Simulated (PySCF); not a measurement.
# The cost of calculations on C8H13F3

C8H13F3 (SMILES CC1CCC(C(F)(F)F)CC1) has 24 atoms, and is taken here as neutral and with spin multiplicity 1. An NMR calculation at the B3LYP/pcSseg-1 level (252 basis functions) finished in 65 s in PySCF, on 1 thread of an Arm Neoverse V2.

Neighbour distances: C–F 1.34 Å, C–C 1.51 to 1.53 Å, C–H 1.10 to 1.11 Å. NMR calculations, run with PySCF 2.14.0 (with in-house routines). Settings: pcSseg-1 (252 functions); density fitting. Each run used 1 thread of an Arm Neoverse V2.

| Method | Mean C shielding (ppm) | Mean H shielding (ppm) | HOMO–LUMO gap (eV) | Wall time | Notes |
| --- | --- | --- | --- | --- | --- |
| B3LYP | 136.3 | 29.98 | 9.33 | 65 s |  |
| PBE0 | 143.4 | 29.84 | 9.87 | 71 s | continuum solvent, chloroform; also field gradients |

No cost ratio is given, since the runs differ in settings.

Each time is the wall time of a single run on a shared host, where other jobs can slow it. Results belong to these settings; their convergence is not shown here.
